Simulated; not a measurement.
# How long does r²SCAN take for Ti2C5?

The system is a crystal of composition Ti2C5. A run at the r²SCAN level (7 atoms, 12×12×4 k mesh) needed 22 s, on 1 thread of an Intel Xeon Platinum 8259CL (Cascade Lake).

Cell: 7 atoms, space group P-3m1, edges of 2.698, 2.698 and 10.631 Å, angles of 90°, 90° and 120°, 9.57 Å³ per atom. Single points with forces and stress, computed with an electronic-structure code. Settings: no spin polarisation. Hardware for each run: 1 thread of an Intel Xeon Platinum 8259CL (Cascade Lake).

| Method | Basis | k mesh | Gap (eV) | Pressure (GPa) | Largest force (eV/Å) | Wall time |
| --- | --- | --- | --- | --- | --- | --- |
| PBE | PAW, 420 eV | 12×12×2 | none | 0.0 | 0.041 | 5.3 s |
| r²SCAN | PAW, 500 eV | 12×12×4 | none | −2.3 | 0.118 | 22 s |

No cost ratio is given, since the runs differ in settings.

The r²SCAN run was launched with `dft run input.yaml --threads 1 --pin off --max-ram 2560MiB --backend cpu --events-out ev --progress --plain --runs-dir out`.

Times are wall-clock times, each measured once on a host shared with other jobs, which makes it rough. The times of the program are those of a development build of December 2026. Results belong to these settings; their convergence is not shown here.
